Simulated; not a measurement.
# The cost of calculations on CH3NSi

CH3NSi (SMILES [N-]=C[SiH2]) has 6 atoms, and is taken here with a charge of −1 and with spin multiplicity 2. A run at the r²SCAN-D4/def2-SVPD level (88 basis functions) needed 2.2 s, on 2 threads of an Arm Neoverse V2. Every run below took under ten seconds.

Neighbour distances: Si–C 1.92 Å, C–N 1.22 Å, Si–H 1.48 to 1.50 Å, C–H 1.12 Å. Single points, computed with an electronic-structure code. Settings: unrestricted. Each one ran with 2 threads of an Arm Neoverse V2.
- r²SCAN-D4 (def2-SVPD, 88 functions; no search from other starts): 2.2 s; energy −383.85449 hartree
- HF (STO-3G, 22 functions): 0.12 s; energy −378.23963 hartree

No ratio is drawn from the two times, since the runs differ in settings. The highest filled level lies above zero in at least one run, where the extra charge is then held only by the finite basis. ⟨S²⟩ of the unrestricted determinant reaches 0.96, against 0.75 for a pure spin state.

The r²SCAN-D4/def2-SVPD run was launched with `dft run input.yaml --threads 2 --pin off --max-ram 4350MiB --events-out events.jsonl --progress --plain --runs-dir runs`.

Each time is the wall time of a single run on a host shared with other jobs, which makes it rough. The program was a development build of December 2026, and later builds may differ in speed. Unless noted, its times include a search for a lower state from other starts. The results hold for the settings shown, and need not be converged.
